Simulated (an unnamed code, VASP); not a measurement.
The cost of calculations on Cd16HS16

The system is a supercell of composition Cd16HS16 with a charge of +1 per cell. A run at the r²SCANh level (33 atoms, 1×1×1 k mesh) took 3.7 min in VASP, on one NVIDIA H100 GPU and 1 MPI rank on an AMD EPYC 7R13 (Zen 3).

Cell: 33 atoms, edges of 8.328, 8.328 and 13.535 Å, angles of 90°, 90° and 120°, 24.63 Å³ per atom. Single points with forces and stress, computed with VASP 6.6.1. Settings: a 1×1×1 k mesh; no spin polarisation.

Method   Basis                   Largest force (eV/Å)  Wall time  Hardware                                             Notes
PBE      PAW (Cd, H, S), 400 eV  0.030                 2.4 min    1 MPI rank, Intel Xeon
r²SCANh  PAW (Cd, H, S), 440 eV  0.104                 3.7 min    1 × NVIDIA H100 + 1 MPI rank, AMD EPYC 7R13 (Zen 3)  PRECFOCK = Fast

No ratio is drawn from the two times, since the runs differ in hardware and settings. The time of r²SCANh includes a first step with PBE, which took 38 s. A busy host probably lengthened the run of r²SCANh.

Cell: 33 atoms, edges of 8.328, 8.328 and 13.535 Å, angles of 90°, 90° and 120°, 24.63 Å³ per atom. Its atoms' positions may differ from those above. Single points with forces, run with the unnamed code. Settings: a 1×1×1 shifted k mesh; no spin polarisation. Each run used 8 threads of an Arm Neoverse V2.

Method  Basis                         Gap (eV)  Largest force (eV/Å)
PBE     PAW (an earlier set), 550 eV  3.19      0.021
r²SCAN  PAW (an earlier set), 500 eV  3.63      0.265

Each step of the r²SCANh run was launched with:
    mpirun -np 1 vasp_gam > vasp.out

Times are wall-clock times, each measured once on a shared host, where other jobs can slow it. Other jobs may have used the GPU too. The unnamed code was a development build of December 2026. Gaps lie between the cell's highest filled and lowest empty level on the k mesh. The 1×1×1 mesh is coarse, and a denser one would cost more. The results hold for the settings shown, and need not be converged.
